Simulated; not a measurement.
# C4H12F4S2Sn: results and run times by method

C4H12F4S2Sn has 23 atoms, and is taken here as neutral and with spin multiplicity 1. A run at the RPA@PBE/def2-SVP level (234 basis functions) finished in 11 s, on 4 threads of an Arm Neoverse V2, building on an earlier run. Every run below took under a minute.

Neighbour distances: Sn–S 2.65 Å, Sn–F 1.99 to 2.00 Å, C–S 1.83 Å, C–H 1.11 Å. Single points, computed with an electronic-structure code. Settings: no search from other starts. Hardware for each run: 4 threads of an Arm Neoverse V2.
- PBE-D4 (def2-SVP, 234 functions; core potential; started from an earlier run): 3.9 s; energy −1568.23266 hartree, HOMO–LUMO gap 4.46 eV
- r²SCAN-D4 (def2-TZVP, 444 functions; core potential; started from an earlier run): 16 s; energy −1569.91699 hartree, HOMO–LUMO gap 4.84 eV
- HF (STO-3G, 97 functions): 1.1 s; energy −7298.40256 hartree, HOMO–LUMO gap 15.97 eV
- PBE0-D4 (def2-SVP, 234 functions; core potential; started from an earlier run): 6.0 s; energy −1568.32989 hartree, HOMO–LUMO gap 6.63 eV
- MP2 (def2-SVP, 234 functions; 22 frozen orbitals; core potential; started from an earlier run): 6.5 s; energy −1565.78124 hartree, correlation energy −1.73891 hartree
- RPA@PBE (def2-SVP, 234 functions; 22 frozen orbitals; core potential; started from an earlier run): 11 s; energy −1566.65422 hartree, correlation energy −2.74905 hartree

No ratio to PBE-D4/def2-SVP is drawn for the higher levels, because of different settings or a start from an earlier run.

The RPA@PBE/def2-SVP run was launched with `dft run in.yaml --threads 4 --pin off --events-out ev --progress --plain --max-ram 6963MiB`.

Each time is the wall time of a single run on a host shared with other jobs, which makes it rough. The times of the program are those of a development build of December 2026. The results hold for the settings shown, and need not be converged.
